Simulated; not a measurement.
# CH7SSi: results and run times by method

CH7SSi has 10 atoms, and is taken here with a charge of +1 and with spin multiplicity 1. A run at the CCSD(T)/def2-TZVPP level (213 basis functions) took 1.8 min, on 2 threads of an Arm Neoverse N1.

Neighbour distances include: Si–S 2.28 Å, C–S 1.62 Å, S–H 1.36 to 1.41 Å, Si–H 1.47 Å. Single points, run with an electronic-structure code. Settings: def2-TZVPP (213 functions). Each run used 2 threads of an Arm Neoverse N1.

| Method | Energy (hartree) | Correlation energy (hartree) | HOMO–LUMO gap (eV) | Wall time | Notes |
| --- | --- | --- | --- | --- | --- |
| PBE-D4 | −729.26083 | – | – | 3.9 s |  |
| r²SCAN-D4 | −729.55890 | – | – | 8.5 s |  |
| B3LYP-D4 | −729.69431 | – | – | 4.8 s |  |
| PBE0-D4 | −729.32820 | – | 5.41 | 6.0 s |  |
| ωB97M-V | −729.54729 | – | – | 18 s |  |
| CCSD(T) | −728.62032 | −0.56633 | – | 1.8 min | 11 frozen orbitals |

On like hardware and at like settings, r²SCAN-D4 took about 2.2 times as long as PBE-D4, ωB97M-V about 4.5 times and CCSD(T) about 27 times.

The CCSD(T) run was launched with `dft run in.yaml --threads 2 --pin off --events-out ev --progress --plain --max-ram 4352MiB`.

Each time is the wall time of a single run on a shared host, where other jobs can slow it. The program was a development build of December 2026, and later builds may differ in speed. Unless noted, its times include a search for a lower state from other starts. Results belong to these settings; their convergence is not shown here.
